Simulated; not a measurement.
The cost of calculations on C24H15F5O3S2

C24H15F5O3S2 (SMILES O=S(=O)([O-])c1c(F)c(F)c(F)c(F)c1F.c1ccc([S+](c2ccccc2)c2ccccc2)cc1) has 49 atoms, and is taken here as neutral and with spin multiplicity 1. A run at the RPA@PBE/def2-SVP level (559 basis functions) took 19 s, on one NVIDIA H100 GPU and 2 threads of an AMD EPYC 7R13 (Zen 3), building on an earlier run. Every run below took under a minute.

Neighbour distances include: S–O 1.48 to 1.52 Å, C–S 1.80 to 1.84 Å, C–F 1.33 to 1.34 Å, C–C 1.40 to 1.41 Å. No bond of normal length joins C6F5O3S and C18H15S, which come within 2.02 Å. Single points, run with an electronic-structure code. Settings: no search from other starts. Hardware for each run: one NVIDIA H100 GPU and 2 threads of an AMD EPYC 7R13 (Zen 3).

Method      Basis                     Energy (hartree)  Correlation energy (hartree)  HOMO–LUMO gap (eV)  Dipole (D)  Wall time  Notes
PBE-D4      def2-SVP (559 functions)  −2441.13492       –                             2.02                –           6.0 s      density fitting; started from an earlier run
r²SCAN-D4   def2-SVP (559 functions)  −2442.35429       –                             2.52                12.65       9.0 s      density fitting; started from an earlier run; also forces
HF          def2-SVP (559 functions)  −2432.63923       –                             10.99               –           4.6 s      density fitting; started from an earlier run
B3LYP-D4    6-31G (344 functions)     −2444.11129       –                             4.64                –           12 s
PBE0-D4     cc-pVDZ (559 functions)   −2442.79327       –                             –                   –           14 s       density fitting
r²SCANh-D4  def2-SVP (559 functions)  −2442.25553       –                             3.43                –           11 s       density fitting; started from an earlier run
B2PLYP      def2-SVP (559 functions)  −2441.36605       –                             –                   –           6.5 s      42 frozen orbitals; density fitting; started from an earlier run
MP2         def2-SVP (559 functions)  −2437.50984       −4.86927                      –                   –           21 s       42 frozen orbitals; started from an earlier run
RPA@PBE     def2-SVP (559 functions)  −2439.68946       −7.34689                      –                   –           19 s       42 frozen orbitals; started from an earlier run

No ratio to PBE-D4/def2-SVP is drawn for the higher levels, because of different settings or a start from an earlier run.

The RPA@PBE/def2-SVP run was launched with:
    dft run in.yaml --threads 2 --pin off --events-out ev --progress --plain --max-ram 32768MiB --backend cuda --devices 0, --max-vram 18GiB

Each time is the wall time of a single run on a host shared with other jobs, which makes it rough. Other jobs may have used the GPU too. The program was a development build of December 2026, and later builds may differ in speed. Results belong to these settings; their convergence is not shown here.
